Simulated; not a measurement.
# The cost of calculations on C4H5FO4

C4H5FO4 (SMILES O=COCC(F)C(=O)O) has 14 atoms, and is taken here as neutral and with spin multiplicity 1. A run at the CCSD(T)/def2-SVP level (151 basis functions) needed 71 s, on 4 threads of an Arm Neoverse V1. Every run below took under five minutes.

Neighbour distances include: C–F 1.38 Å, C–O 1.20 to 1.43 Å, C–C 1.52 to 1.54 Å, O–H 0.97 Å. Single points, run with an electronic-structure code. Each run used 4 threads of an Arm Neoverse V1.
- MP2 (def2-TZVPP, 349 functions; 9 frozen orbitals): 12 s; energy −555.33237 hartree, correlation energy −1.81215 hartree
- CCSD(T) (def2-SVP, 151 functions; 9 frozen orbitals): 71 s; energy −554.37226 hartree, correlation energy −1.51712 hartree

No cost ratio is given, since the runs differ in settings.

Another geometry was used too. Neighbour distances include: C–F 1.37 Å, C–O 1.19 to 1.42 Å, C–C 1.53 Å, O–H 0.97 Å. Single point, computed with an electronic-structure code. Settings: def2-SVP (151 functions); no search from other starts. r²SCAN-D4 took 2.2 s on 4 threads of an Arm Neoverse V1. Result: energy −555.48731 hartree.

The CCSD(T)/def2-SVP run was launched with `dft run input.yaml --threads 4 --pin off --max-ram 7830MiB --events-out events.jsonl --progress --plain --runs-dir runs`.

Each time is the wall time of a single run on a shared host, where other jobs can slow it. The program was a development build of December 2026, and later builds may differ in speed. Unless noted, its times include a search for a lower state from other starts. Results belong to these settings; their convergence is not shown here.
